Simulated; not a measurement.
GeSO at 11 levels of theory: results, times and hardware

GeSO has 3 atoms, and is taken here as neutral and with spin multiplicity 3, which need not be its ground state. A run at the CCSDT(Q)/cc-pVDZ level (59 basis functions) needed 70 s, on 1 thread of an Intel Xeon 6975P-C (Granite Rapids).

Neighbour distances: Ge–S 2.17 Å, Ge–O 1.81 Å, S–O 1.77 Å. Single points, computed with an electronic-structure code. Settings: cc-pVDZ (59 functions). Each run used 1 thread of an Intel Xeon 6975P-C (Granite Rapids).

Method    Energy (hartree)  Correlation energy (hartree)  Dipole (D)  Wall time  Notes
PBE       −2549.74687       –                             –           10 s       unrestricted
r²SCAN    −2550.22518       –                             1.73        16 s       unrestricted; also forces
HF        −2547.63144       –                             –           5.5 s      unrestricted
B3LYP     −2550.35524       –                             –           6.0 s      unrestricted
HSE06     −2549.80718       –                             –           6.0 s      unrestricted
r²SCANh   −2550.20759       –                             –           9.0 s      unrestricted
B2PLYP    −2549.68119       –                             –           8.5 s      20 frozen orbitals; unrestricted
MP2       −2548.00606       −0.38476                      –           12 s       20 frozen orbitals; restricted open-shell; density fitting
RPA@PBE   −2548.19132       −0.61018                      –           11 s       20 frozen orbitals; unrestricted
CCSD(T)   −2548.04248       −0.41105                      –           28 s       20 frozen orbitals; unrestricted; also forces
CCSDT(Q)  −2548.04582       −0.41437                      –           70 s       20 frozen orbitals; unrestricted

No ratio to PBE is drawn for the higher levels, because of different settings or searches for a lower state. CCSDT(Q) lies 3.34 millihartree below CCSD(T).

The CCSDT(Q) run was launched with:
    dft run in.yaml --threads 1 --pin off --events-out ev --progress --plain --max-ram 2393MiB

Times are wall-clock times, each measured once on a shared host, where other jobs can slow it. The times of the program are those of a development build of December 2026. Unless noted, its times include a search for a lower state from other starts. The results hold for the settings shown, and need not be converged.
